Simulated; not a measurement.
# How long does PBE0 take for C2H9NSn?

C2H9NSn has 13 atoms, and is taken here with a charge of +1 and with spin multiplicity 2. A run at the PBE0-D4/def2-TZVP level (197 basis functions) took 3.8 s, on 4 threads of an Arm Neoverse V2, building on an earlier run.

Neighbour distances include: Sn–N 2.07 Å, C–N 1.46 Å, C–C 1.53 Å, Sn–H 1.73 to 1.74 Å. Single points, run with an electronic-structure code. Settings: def2-TZVP (197 functions); unrestricted; no search from other starts; core potential; started from an earlier run. Hardware for each run: 4 threads of an Arm Neoverse V2.

| Method | Energy (hartree) | Wall time |
| --- | --- | --- |
| PBE-D4 | −350.20849 | 2.5 s |
| r²SCAN-D4 | −350.39122 | 6.0 s |
| PBE0-D4 | −350.23584 | 3.8 s |

No ratio to PBE-D4 is drawn for r²SCAN-D4 or PBE0-D4, because of a start from an earlier run.

The PBE0-D4 run was launched with `dft run in.yaml --threads 4 --pin off --events-out ev --progress --plain --max-ram 3916MiB`.

Each time is the wall time of a single run on a host shared with other jobs, which makes it rough. The program was a development build of December 2026, and later builds may differ in speed. Results belong to these settings; their convergence is not shown here.
